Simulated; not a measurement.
# BGeNH5OF: results and run times by method

BGeNH5OF (SMILES [NH2][GeH2][O]BF) has 10 atoms, and is taken here as neutral and with spin multiplicity 1. A run at the CCSD(T)/def2-TZVPP level (242 basis functions) finished in 3.2 min, on 4 threads of an Arm Neoverse V2.

Neighbour distances include: Ge–O 1.81 Å, Ge–N 1.81 Å, B–F 1.33 Å, B–O 1.33 Å. Single points, computed with an electronic-structure code. Each one ran with 4 threads of an Arm Neoverse V2.

| Method | Basis | Energy (hartree) | Correlation energy (hartree) | HOMO–LUMO gap (eV) | Dipole (D) | Wall time | Notes |
| --- | --- | --- | --- | --- | --- | --- | --- |
| PBE-D4 | def2-TZVPP (242 functions) | −2334.33686 | – | 6.07 | 2.43 | 2.0 s | also forces |
| r²SCAN-D4 | def2-TZVPP (242 functions) | −2334.80494 | – | 6.82 | 2.42 | 4.0 s | also forces |
| PBE0-D4 | def2-TZVPP (242 functions) | −2334.40227 | – | 8.41 | – | 2.6 s |  |
| ωB97M-V | def2-TZVPP (242 functions) | −2334.73949 | – | 12.30 | 2.43 | 9.5 s | also forces |
| ωB97X-V | def2-TZVPP (242 functions) | −2334.66621 | – | 12.80 | – | 6.5 s |  |
| B2PLYP | def2-TZVPP (242 functions) | −2334.40409 | – | – | – | 4.6 s | 13 frozen orbitals |
| MP2 | def2-QZVPP (467 functions) | −2333.42089 | −1.38110 | – | – | 19 s | 13 frozen orbitals |
| CCSD(T) | def2-TZVPP (242 functions) | −2333.09540 | −1.11020 | – | – | 3.2 min | 13 frozen orbitals |

At the same numerical settings on the same kind of machine, r²SCAN-D4/def2-TZVPP took about 1.9 times as long as PBE-D4/def2-TZVPP, and ωB97M-V/def2-TZVPP about 4.6 times. No ratio to PBE-D4/def2-TZVPP is drawn for the other higher levels, since the runs differ in settings.

The CCSD(T)/def2-TZVPP run was launched with `dft run in.yaml --threads 4 --pin off --events-out ev --progress --plain --max-ram 10444MiB`.

Each time is the wall time of a single run on a host shared with other jobs, which makes it rough. The times of the program are those of a development build of December 2026. Unless noted, its times include a search for a lower state from other starts. The results hold for the settings shown, and need not be converged.
